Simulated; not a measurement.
LiSnH3O: results and run times by method

LiSnH3O has 6 atoms, and is taken here as neutral and with spin multiplicity 1. A run at the CCSD(T)/def2-TZVPP level (142 basis functions) took 23 s, on 2 threads of an AMD EPYC 7B13 (Zen 3).

Neighbour distances: Sn–O 2.54 Å, Li–Sn 2.78 Å, Sn–H 1.80 Å, O–H 0.96 Å. Single points, run with an electronic-structure code. Settings: def2-TZVPP (142 functions); core potential. Each one ran with 2 threads of an AMD EPYC 7B13 (Zen 3).

Method     Energy (hartree)  Correlation energy (hartree)  HOMO–LUMO gap (eV)  Wall time  Notes
PBE-D4     −298.75739        –                             –                   1.4 s
r²SCAN-D4  −298.89663        –                             –                   2.5 s
B3LYP-D4   −298.95609        –                             –                   1.6 s
PBE0-D4    −298.76798        –                             2.52                1.6 s
ωB97M-V    −298.77459        –                             –                   5.0 s
CCSD(T)    −298.07120        −0.65031                      –                   23 s       5 frozen orbitals

At the same numerical settings on the same kind of machine, r²SCAN-D4 took about 1.9 times as long as PBE-D4, ωB97M-V about 3.7 times and CCSD(T) about 17 times.

The CCSD(T) run was launched with:
    dft run in.yaml --threads 2 --pin off --events-out ev --progress --plain --max-ram 4352MiB

Each time is the wall time of a single run on a host shared with other jobs, which makes it rough. The times of the program are those of a development build of December 2026. Unless noted, its times include a search for a lower state from other starts. Results belong to these settings; their convergence is not shown here.
